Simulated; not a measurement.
# The cost of calculations on CHGaPZn

CHGaPZn (SMILES [Zn][CH]=[P][Ga]) has 5 atoms, and is taken here as neutral and with spin multiplicity 2. A run at the r²SCAN-D4/def2-SVP level (100 basis functions) needed 5.7 s, on 2 threads of an Intel Xeon Platinum 8259CL (Cascade Lake). Every run below took under a minute.

Neighbour distances: Ga–P 2.49 Å, Zn–C 2.17 Å, C–P 1.67 Å, C–H 1.11 Å. Single points, run with an electronic-structure code. Settings: unrestricted. Hardware for each run: 2 threads of an Intel Xeon Platinum 8259CL (Cascade Lake).

| Method | Basis | Energy (hartree) | Wall time | Notes |
| --- | --- | --- | --- | --- |
| r²SCAN-D4 | def2-SVP (100 functions) | −4083.51535 | 5.7 s | no search from other starts |
| HF | STO-3G (51 functions) | −4033.27907 | 52 s |  |

No ratio is drawn from the two times, since the runs differ in settings. ⟨S²⟩ of the unrestricted determinant reaches 3.45, against 0.75 for a pure spin state.

The r²SCAN-D4/def2-SVP run was launched with `dft run input.yaml --threads 2 --pin off --max-ram 4350MiB --events-out events.jsonl --progress --plain --runs-dir runs`.

Times are wall-clock times, each measured once on a host shared with other jobs, which makes it rough. The times of the program are those of a development build of December 2026. Unless noted, its times include a search for a lower state from other starts. Results belong to these settings; their convergence is not shown here.
